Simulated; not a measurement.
# SiIF2: results and run times by method

SiIF2 has 4 atoms, and is taken here with a charge of +1 and with spin multiplicity 1. A run at the CCSD(T)/def2-TZVPP level (154 basis functions) needed 16 s, on 2 threads of an Intel Xeon Platinum 8488C (Sapphire Rapids). Every run below took under a minute.

Neighbour distances: I–F 2.07 Å, Si–F 1.56 to 1.81 Å. Single points, computed with an electronic-structure code. Settings: def2-TZVPP (154 functions); core potential. Each run used 2 threads of an Intel Xeon Platinum 8488C (Sapphire Rapids).

| Method | Energy (hartree) | Correlation energy (hartree) | HOMO–LUMO gap (eV) | Wall time | Notes |
| --- | --- | --- | --- | --- | --- |
| PBE-D4 | −786.36406 | – | – | 1.1 s |  |
| r²SCAN-D4 | −786.70224 | – | – | 3.2 s |  |
| B3LYP-D4 | −786.82506 | – | – | 1.6 s |  |
| PBE0-D4 | −786.40007 | – | 3.26 | 1.6 s |  |
| ωB97M-V | −786.63274 | – | – | 4.8 s |  |
| CCSD(T) | −785.39006 | −1.08217 | – | 16 s | 11 frozen orbitals |

On like hardware and at like settings, r²SCAN-D4 took about 2.7 times as long as PBE-D4, ωB97M-V about 4.2 times and CCSD(T) about 14 times.

The CCSD(T) run was launched with `dft run in.yaml --threads 2 --pin off --events-out ev --progress --plain --max-ram 4352MiB`.

Times are wall-clock times, each measured once on a host shared with other jobs, which makes it rough. The times of the program are those of a development build of December 2026. Unless noted, its times include a search for a lower state from other starts. Results belong to these settings; their convergence is not shown here.
